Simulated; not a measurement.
# How long does HSE06 take for Zr8TiO16?

The system is a supercell of composition Zr8TiO16. A run at the HSE06 level (25 atoms, 1×1×1 shifted k mesh) finished in 7.7 s, on 8 threads of an AMD EPYC 9R45 (Zen 5), building on an earlier run. Every run below took under ten seconds.

Cell: 25 atoms, edges of 7.358 Å, angles of 121°, 121° and 88.2°, 11.08 Å³ per atom. Single points with forces, run with an electronic-structure code. Settings: a 1×1×1 shifted k mesh; no spin polarisation. Each run used 8 threads of an AMD EPYC 9R45 (Zen 5).
- PBE (plane waves to 550 eV with PAW (an earlier set)): 1.2 s; gap 1.62 eV, largest force 0.003 eV/Å
- r²SCAN (plane waves to 500 eV with PAW (an earlier set)): 1.7 s; gap 1.81 eV, largest force 0.172 eV/Å
- HSE06 (plane waves to 420 eV with PAW (an earlier set); started from an earlier run; also populations and analysis of states): 7.7 s; gap 2.60 eV, largest force 0.298 eV/Å

No ratio to PBE is drawn for r²SCAN or HSE06, since the runs differ in settings. At one k point in this cell, the results of HSE06 may be off.

The HSE06 run was launched with `dft run input.yaml --threads 8 --pin off --max-ram 18841MiB --backend cpu --events-out ev --progress --plain --runs-dir out`.

Times are wall-clock times, each measured once on a host shared with other jobs, which makes it rough. The program was a development build of December 2026, and later builds may differ in speed. Gaps lie between the cell's highest filled and lowest empty level on the k mesh. The 1×1×1 mesh is coarse, and a denser one would cost more. Results belong to these settings; their convergence is not shown here.
